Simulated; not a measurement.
# C2H9BSi2 at 8 levels of theory: results, times and hardware

C2H9BSi2 has 14 atoms, and is taken here as neutral and with spin multiplicity 1. A run at the CCSD(T)/def2-TZVPP level (303 basis functions) took 16 min, on 4 threads of an Arm Neoverse V1.

Neighbour distances include: Si–Si 2.41 Å, Si–C 1.86 to 1.92 Å, B–Si 1.92 to 2.14 Å, Si–H 1.48 to 1.49 Å. Single points, computed with an electronic-structure code. Each one ran with 4 threads of an Arm Neoverse V1.

| Method | Basis | Energy (hartree) | Correlation energy (hartree) | HOMO–LUMO gap (eV) | Dipole (D) | Wall time | Notes |
| --- | --- | --- | --- | --- | --- | --- | --- |
| PBE-D4 | def2-TZVPP (303 functions) | −685.04123 | – | 3.12 | 2.86 | 3.8 s | also forces |
| r²SCAN-D4 | def2-TZVPP (303 functions) | −685.37178 | – | 3.42 | 2.91 | 7.5 s | also forces |
| PBE0-D4 | def2-TZVPP (303 functions) | −685.11870 | – | 4.79 | – | 4.7 s |  |
| ωB97M-V | def2-TZVPP (303 functions) | −685.37228 | – | 8.55 | 2.98 | 18 s | also forces |
| ωB97X-V | def2-TZVPP (303 functions) | −685.36487 | – | 8.84 | – | 12 s |  |
| B2PLYP | def2-TZVPP (303 functions) | −685.13096 | – | – | – | 9.0 s | 13 frozen orbitals |
| MP2 | def2-QZVPP (581 functions) | −684.31063 | −0.76381 | – | – | 39 s | 13 frozen orbitals |
| CCSD(T) | def2-TZVPP (303 functions) | −684.33812 | −0.81370 | – | – | 16 min | 13 frozen orbitals |

At the same numerical settings on the same kind of machine, r²SCAN-D4/def2-TZVPP took about 2.0 times as long as PBE-D4/def2-TZVPP, and ωB97M-V/def2-TZVPP about 4.8 times. No ratio to PBE-D4/def2-TZVPP is drawn for the other higher levels, since the runs differ in settings.

The CCSD(T)/def2-TZVPP run was launched with `dft run in.yaml --threads 4 --pin off --events-out ev --progress --plain --max-ram 10444MiB`.

Each time is the wall time of a single run on a host shared with other jobs, which makes it rough. The program was a development build of December 2026, and later builds may differ in speed. Unless noted, its times include a search for a lower state from other starts. Results belong to these settings; their convergence is not shown here.
